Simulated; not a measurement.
How long does CCSD(T) take for CH5B4?

CH5B4 has 10 atoms, and is taken here with a charge of −1 and with spin multiplicity 1. A run at the CCSD(T)/def2-TZVPPD level (270 basis functions) needed 3.9 min, on 4 threads of an Intel Xeon Platinum 8488C (Sapphire Rapids), building on an earlier run. Every run below took under five minutes.

Neighbour distances: B–C 1.56 to 1.71 Å, B–B 1.67 to 1.82 Å, C–H 1.09 Å, B–H 1.20 Å. Single points, run with an electronic-structure code. Settings: no search from other starts; started from an earlier run.

Method     Basis                        Energy (hartree)  Correlation energy (hartree)  HOMO–LUMO gap (eV)  Wall time  Hardware                                                Notes
BLYP-D4    def2-TZVPD (230 functions)   −140.47725        –                             2.97                1.6 s      4 threads, Intel Xeon Platinum 8488C (Sapphire Rapids)
PBE-D4     def2-TZVPD (230 functions)   −140.34345        –                             3.18                1.5 s      4 threads, Intel Xeon Platinum 8488C (Sapphire Rapids)
r²SCAN-D4  def2-TZVPD (230 functions)   −140.46561        –                             3.81                6.0 s      2 threads, Intel Xeon Platinum 8259CL (Cascade Lake)
HF         def2-TZVPD (230 functions)   −139.47869        –                             7.17                0.85 s     4 threads, Intel Xeon Platinum 8488C (Sapphire Rapids)
B3LYP-D4   def2-TZVPD (230 functions)   −140.57632        –                             4.06                2.0 s      4 threads, Intel Xeon Platinum 8488C (Sapphire Rapids)
PBE0-D4    def2-TZVPD (230 functions)   −140.37169        –                             4.45                2.0 s      4 threads, Intel Xeon Platinum 8488C (Sapphire Rapids)
ωB97X-V    def2-TZVPD (230 functions)   −140.51841        –                             7.44                5.5 s      4 threads, Intel Xeon Platinum 8488C (Sapphire Rapids)
MP2        def2-TZVPD (230 functions)   −140.10275        −0.62406                      –                   2.1 s      4 threads, Intel Xeon Platinum 8488C (Sapphire Rapids)  5 frozen orbitals
RPA@PBE    def2-TZVPD (230 functions)   −140.47477        −1.03117                      –                   3.3 s      4 threads, Intel Xeon Platinum 8488C (Sapphire Rapids)  5 frozen orbitals
CCSD(T)    def2-TZVPPD (270 functions)  −140.17483        −0.69527                      –                   3.9 min    4 threads, Intel Xeon Platinum 8488C (Sapphire Rapids)  5 frozen orbitals

No ratio to PBE-D4/def2-TZVPD is drawn for the higher levels, because of different hardware or settings or a start from an earlier run. The highest filled level lies above zero in at least one run, where the extra charge is then held only by the finite basis.

The CCSD(T)/def2-TZVPPD run was launched with:
    dft run in.yaml --threads 4 --pin off --events-out ev --progress --plain --max-ram 3916MiB

Times are wall-clock times, each measured once on a host shared with other jobs, which makes it rough. The times of the program are those of a development build of December 2026. Results belong to these settings; their convergence is not shown here.
